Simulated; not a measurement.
# C4HCoO4S: results and run times by method

C4HCoO4S has 11 atoms, and is taken here as neutral and with spin multiplicity 1. A run at the CCSD(T)/def2-SVP level (166 basis functions) took 2.8 min, on 4 threads of an Arm Neoverse V1, building on an earlier run.

Neighbour distances: Co–S 2.33 Å, Co–C 1.76 to 1.81 Å, C–O 1.14 to 1.15 Å, S–H 1.35 Å. Single points, run with an electronic-structure code. Settings: no search from other starts. Hardware for each run: 4 threads of an Arm Neoverse V1.

| Method | Basis | Energy (hartree) | Correlation energy (hartree) | HOMO–LUMO gap (eV) | Dipole (D) | Wall time | Notes |
| --- | --- | --- | --- | --- | --- | --- | --- |
| PBE-D4 | def2-TZVP (336 functions) | −2234.36986 | – | 2.22 | – | 6.0 s | started from an earlier run |
| r²SCAN-D4 | def2-TZVP (336 functions) | −2234.95952 | – | 2.54 | – | 14 s | started from an earlier run |
| HF | 6-31G (114 functions) | −2229.79876 | – | 10.78 | – | 1.6 s |  |
| B3LYP-D4 | 6-31G (114 functions) | −2234.61708 | – | 4.17 | – | 3.3 s |  |
| CAM-B3LYP-D4 | def2-TZVP (336 functions) | −2235.09464 | – | 7.14 | – | 17 s | started from an earlier run |
| PBE0-D4 | def2-TZVP (336 functions) | −2234.30362 | – | 4.69 | 1.76 | 22 s | started from an earlier run; also forces |
| B2PLYP | def2-TZVP (336 functions) | −2234.61014 | – | – | – | 24 s | 18 frozen orbitals; started from an earlier run |
| MP2 | def2-TZVP (336 functions) | −2233.02356 | −2.52723 | – | – | 23 s | 18 frozen orbitals; started from an earlier run |
| RPA@PBE | def2-TZVP (336 functions) | −2233.85054 | −3.59764 | – | – | 21 s | 18 frozen orbitals; started from an earlier run |
| CCSD(T) | def2-SVP (166 functions) | −2231.61772 | −1.99505 | – | – | 2.8 min | 18 frozen orbitals; started from an earlier run |

On like hardware and at like settings, B3LYP-D4/6-31G took about 2.0 times as long as HF/6-31G. No ratio to HF/6-31G is drawn for the other higher levels, since the runs differ in settings. The T1 diagnostic reaches 0.050, so coupled cluster is less dependable here than usual.

The CCSD(T)/def2-SVP run was launched with `dft run in.yaml --threads 4 --pin off --events-out ev --progress --plain --max-ram 4787MiB`.

Each time is the wall time of a single run on a host shared with other jobs, which makes it rough. The times of the program are those of a development build of December 2026. Results belong to these settings; their convergence is not shown here.
